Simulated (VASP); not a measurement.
# What PBE and r²SCAN cost for PtH8O6

The system is a periodic cell of composition PtH8O6. A run at the r²SCAN level (30 atoms, 4×4×3 k mesh) took 21 min in VASP, with 1 MPI rank on an Intel Xeon Platinum 8488C (Sapphire Rapids).

Cell: 30 atoms, space group Cc, edges of 5.603, 5.603 and 7.312 Å, angles of 93.4°, 93.4° and 82.7°, 7.57 Å³ per atom. Single points with forces, stress and field gradients, run with VASP 6.6.1. Settings: plane waves to 520 eV with PAW (H, O, Pt); a 4×4×3 k mesh.

| Method | Gap (eV) | Pressure (GPa) | Largest force (eV/Å) | Wall time | Hardware | Notes |
| --- | --- | --- | --- | --- | --- | --- |
| PBE+SOC | – | −0.5 | 0.146 | 13 min | 1 × NVIDIA H100 + 4 MPI ranks, AMD EPYC 7R13 (Zen 3) | noncollinear spin; also populations |
| r²SCAN | 1.85 | −5.3 | 0.488 | 21 min | 1 MPI rank, Intel Xeon Platinum 8488C (Sapphire Rapids) | no spin polarisation |

No ratio is drawn from the two times, since the runs differ in hardware and settings. The time of r²SCAN includes a first step with PBE, which took 5.9 min. A busy host probably lengthened the run of PBE+SOC.

Each step of the r²SCAN run was launched with `mpirun -np 1 vasp_std > vasp.out`.

Each time is the wall time of a single run on a host shared with other jobs, which makes it rough. Other jobs may have used the GPU too. Gaps are read on the k mesh, which can miss the band edges. The results hold for the settings shown, and need not be converged.
